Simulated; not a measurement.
# What HF and r²SCAN cost for GaAlSnH2F2

GaAlSnH2F2 has 7 atoms, and is taken here as neutral and with spin multiplicity 1. A run at the r²SCAN-D4/def2-SVP level (114 basis functions) needed 1.5 s, on 2 threads of an Intel Xeon 6975P-C (Granite Rapids). Every run below took under ten seconds.

Neighbour distances include: Ga–Sn 3.15 Å, Al–Sn 2.56 Å, Ga–F 1.80 Å, Al–F 1.65 Å. Single points, computed with an electronic-structure code. Hardware for each run: 2 threads of an Intel Xeon 6975P-C (Granite Rapids).

| Method | Basis | Energy (hartree) | HOMO–LUMO gap (eV) | Wall time | Notes |
| --- | --- | --- | --- | --- | --- |
| r²SCAN-D4 | def2-SVP (114 functions) | −2582.03386 | 3.49 | 1.5 s | no search from other starts; core potential |
| HF | STO-3G (66 functions) | −8300.32430 | – | 4.2 s |  |

No cost ratio is given, since the runs differ in settings.

The r²SCAN-D4/def2-SVP run was launched with `dft run input.yaml --threads 2 --pin off --max-ram 4350MiB --events-out events.jsonl --progress --plain --runs-dir runs`.

Each time is the wall time of a single run on a shared host, where other jobs can slow it. The times of the program are those of a development build of December 2026. Unless noted, its times include a search for a lower state from other starts. The results hold for the settings shown, and need not be converged.
